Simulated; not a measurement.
# How long does B3LYP take for CHBClFOS?

CHBClFOS (SMILES FC1(S)OB1Cl) has 7 atoms, and is taken here as neutral and with spin multiplicity 1. A geometry optimisation at the B3LYP-D4/def2-SVPD level (148 basis functions) needed 88 s, on 1 thread of an Arm Neoverse V2. Every run below took under five minutes.

Neighbour distances at the start include: C–S 1.80 Å, B–Cl 1.72 Å, C–F 1.37 Å, C–O 1.50 Å. Geometry optimisations, run with an electronic-structure code. Settings: def2-SVPD (148 functions). Hardware for each run: 1 thread of an Arm Neoverse V2.
- PBE-D4: 49 s; energy −1096.02431 hartree, dipole 1.86 D
- HF: 71 s; energy −1094.05275 hartree, dipole 2.07 D
- B3LYP-D4: 88 s; energy −1096.66287 hartree, dipole 1.94 D

No ratio to PBE-D4 is drawn for B3LYP-D4, because of possibly different numbers of steps.

The B3LYP-D4 run was launched with `dft run input.yaml --threads 1 --pin off --max-ram 2560MiB --backend cpu --events-out ev --progress --plain --runs-dir out`.

Each time is the wall time of a single run on a host shared with other jobs, which makes it rough. The times of the program are those of a development build of December 2026. Unless noted, its times include a search for a lower state from other starts. The results hold for the settings shown, and need not be converged.
